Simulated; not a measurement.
BGeO at 10 levels of theory: results, times and hardware

BGeO has 3 atoms, and is taken here as neutral and with spin multiplicity 6, which need not be its ground state. A run at the RPA@PBE/cc-pVTZ level (103 basis functions) needed 8.0 s, on one NVIDIA H100 GPU and 2 threads of an AMD EPYC 7R13 (Zen 3). Every run below took under a minute.

Neighbour distances: Ge–O 1.62 Å, B–Ge 1.87 Å. Single points, computed with an electronic-structure code. Settings: unrestricted.

Method   Basis                    Energy (hartree)  Correlation energy (hartree)  Wall time  Hardware                                            Notes
PBE      cc-pVDZ (55 functions)   −2176.22932       –                             8.0 s      1 thread, Arm Neoverse V2
B97M-V   cc-pVDZ (55 functions)   −2176.26026       –                             35 s       1 thread, Arm Neoverse V2
r²SCAN   cc-pVDZ (55 functions)   −2176.60912       –                             23 s       1 thread, Arm Neoverse V2
HF       cc-pVDZ (55 functions)   −2174.57819       –                             4.8 s      1 thread, Arm Neoverse V2
B3LYP    cc-pVDZ (55 functions)   −2176.69924       –                             2.7 s      1 thread, Arm Neoverse V2
PBE0     cc-pVDZ (55 functions)   −2176.28766       –                             4.2 s      1 thread, Arm Neoverse V2
ωB97M-V  cc-pVDZ (55 functions)   −2176.50830       –                             12 s       1 thread, Arm Neoverse V2
B2PLYP   cc-pVDZ (55 functions)   −2176.14642       –                             6.5 s      1 thread, Arm Neoverse V2                           16 frozen orbitals
MP2      cc-pVDZ (55 functions)   −2174.82718       −0.24909                      7.5 s      1 thread, Arm Neoverse V2                           11 frozen orbitals; density fitting
RPA@PBE  cc-pVDZ (55 functions)   −2174.98267       −0.44316                      15 s       1 thread, Arm Neoverse V2                           16 frozen orbitals
RPA@PBE  cc-pVTZ (103 functions)  −2175.21591       −0.57372                      8.0 s      1 × NVIDIA H100 + 2 threads, AMD EPYC 7R13 (Zen 3)  16 frozen orbitals

No ratio to PBE/cc-pVDZ is drawn for the higher levels, because of different hardware or settings or searches for a lower state.

The RPA@PBE/cc-pVTZ run was launched with:
    dft run in.yaml --threads 2 --pin off --events-out ev --progress --plain --max-ram 24576MiB --backend cuda --devices 0, --max-vram 18GiB

Times are wall-clock times, each measured once on a shared host, where other jobs can slow it. Other jobs may have used the GPU too. The times of the program are those of a development build of December 2026. Unless noted, its times include a search for a lower state from other starts. Results belong to these settings; their convergence is not shown here.
